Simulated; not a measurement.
# C5H5N2S at 3 levels of theory: results, times and hardware

C5H5N2S (SMILES C[n+]1ccsc1C#N) has 13 atoms, and is taken here with a charge of +1 and with spin multiplicity 1. A run at the CCSD(T)/def2-SVP level (141 basis functions) took 45 s, on 4 threads of an Arm Neoverse N1.

Neighbour distances: C–S 1.70 to 1.71 Å, C–N 1.16 to 1.47 Å, C–C 1.36 to 1.41 Å, C–H 1.09 to 1.10 Å. Single points, run with an electronic-structure code. Each run used 4 threads of an Arm Neoverse N1.

| Method | Basis | Energy (hartree) | Correlation energy (hartree) | Wall time | Notes |
| --- | --- | --- | --- | --- | --- |
| MP2 | def2-TZVPP (329 functions) | −699.87377 | −1.34677 | 17 s | 12 frozen orbitals |
| CCSD(T) | def2-SVP (141 functions) | −699.23717 | −1.19224 | 45 s | 12 frozen orbitals |

No ratio is drawn from the two times, since the runs differ in settings.

Another geometry was used too. Neighbour distances: C–S 1.71 Å, C–N 1.14 to 1.44 Å, C–C 1.36 to 1.41 Å, C–H 1.07 to 1.09 Å. Single point, computed with an electronic-structure code. Settings: def2-SVP (141 functions); no search from other starts. r²SCAN-D4 took 3.6 s on 4 threads of an Arm Neoverse N1. Result: energy −700.39544 hartree.

The CCSD(T)/def2-SVP run was launched with `dft run input.yaml --threads 4 --pin off --max-ram 7830MiB --events-out events.jsonl --progress --plain --runs-dir runs`.

Times are wall-clock times, each measured once on a host shared with other jobs, which makes it rough. The program was a development build of December 2026, and later builds may differ in speed. Unless noted, its times include a search for a lower state from other starts. Results belong to these settings; their convergence is not shown here.
